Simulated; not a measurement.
# What PBE and PBE0 cost for C3H9N6Yb

C3H9N6Yb has 19 atoms, and is taken here with a charge of −1 and with spin multiplicity 1. A run at the PBE0-D4/def2-TZVP level (429 basis functions) took 43 s, on 4 threads of an Arm Neoverse V1. Every run below took under a minute.

Neighbour distances include: Yb–N 2.36 to 2.38 Å, Yb–C 2.74 to 2.76 Å, C–N 1.33 Å, N–H 1.02 Å. Single points, run with an electronic-structure code. Settings: def2-TZVP (429 functions); no search from other starts; core potential. Hardware for each run: 4 threads of an Arm Neoverse V1.

| Method | Energy (hartree) | HOMO–LUMO gap (eV) | Wall time | Notes |
| --- | --- | --- | --- | --- |
| PBE-D4 | −1607.73363 | 0.24 | 17 s | started from an earlier run |
| BHLYP-D4 | −1606.90755 | 4.55 | 33 s | started from an earlier run |
| PBE0-D4 | −1607.33512 | 2.02 | 43 s |  |

No ratio to PBE-D4 is drawn for BHLYP-D4 or PBE0-D4, because of different settings or a start from an earlier run. The highest filled level lies above zero in at least one run, where the extra charge is then held only by the finite basis.

The PBE0-D4 run was launched with `dft run in.yaml --threads 4 --pin off --events-out ev --progress --plain --max-ram 6963MiB`.

Each time is the wall time of a single run on a shared host, where other jobs can slow it. The times of the program are those of a development build of December 2026. Results belong to these settings; their convergence is not shown here.
